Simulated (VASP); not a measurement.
# What PBE and r²SCAN cost for LiCaF3

The system is a crystal of composition LiCaF3. A relaxation of cell and atoms at the r²SCAN+rVV10 level (5 atoms, 6×6×6 k mesh) needed 8.4 min in VASP, with 1 MPI rank on an AMD EPYC (Zen 5). Every run below took under ten minutes.

Starting cell: 5 atoms, space group Pm-3m, edges of 3.761 Å, angles of 90°, 10.64 Å³ per atom. Relaxations of cell and atoms, run with VASP 6.6.1. Settings: no spin polarisation.

| Method | Basis | k mesh | Relaxed volume (Å³/atom) | Gap (eV) | Wall time | Hardware |
| --- | --- | --- | --- | --- | --- | --- |
| PBE | PAW (Ca_sv, F, Li_sv), 600 eV | 4×4×4 | 10.61 | 6.49 | 42 s | 1 MPI rank, Intel Xeon Platinum 8259CL (Cascade Lake) |
| PBEsol | PAW (Ca_sv, F, Li_sv), 600 eV | 4×4×4 | 10.08 | 6.54 | 47 s | 1 MPI rank, Intel Xeon Platinum 8259CL (Cascade Lake) |
| r²SCAN+rVV10 | PAW (Ca_sv, F, Li_sv), 830 eV | 6×6×6 | 9.98 | 7.37 | 8.4 min | 1 MPI rank, AMD EPYC (Zen 5) |

No ratio to PBE is drawn for r²SCAN+rVV10, since the runs differ in hardware and settings. The time of r²SCAN+rVV10 includes a first relaxation with PBE, which took 28 s.

Each step of the r²SCAN+rVV10 run was launched with `mpirun -np 1 vasp_std > vasp.out`.

Times are wall-clock times, each measured once on a host shared with other jobs, which makes it rough. Gaps are read on the k mesh, which can miss the band edges. Results belong to these settings; their convergence is not shown here.
